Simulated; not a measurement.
How long does HSE06 take for Ti5Sn3O16?

The system is a periodic cell of composition Ti5Sn3O16. A run at the HSE06 level (72 atoms, 1×1×1 k mesh) took 5.3 min, on 7 threads of an Arm Neoverse V2. Every run below took under ten minutes.

Cell: 72 atoms, space group P1, edges of 9.325, 9.341 and 9.149 Å, angles of 90°, 11.07 Å³ per atom. Single point with forces, populations and analysis of states, run with an electronic-structure code. Settings: plane waves to 420 eV with PAW; a 1×1×1 k mesh; no spin polarisation. HSE06 took 5.3 min on 7 threads of an Arm Neoverse V2. Result: gap 3.66 eV, largest force 0.284 eV/Å.

Starting cell: 72 atoms, space group P1, edges of 9.318, 9.318 and 9.128 Å, angles of 90°, 11.01 Å³ per atom. Relaxation of the atoms and part of the cell, run with an electronic-structure code. Further output: populations. Settings: plane waves to 420 eV with PAW; a 1×1×1 shifted k mesh; no spin polarisation; symmetry off. PBEsol took 1.9 min on 7 threads of an Arm Neoverse V2. Result: relaxed volume 11.07 Å³/atom, gap 2.30 eV.

Times are wall-clock times, each measured once on a shared host, where other jobs can slow it. The program was a development build of December 2026, and later builds may differ in speed. Gaps are read on the k mesh, which can miss the band edges. Results belong to these settings; their convergence is not shown here.
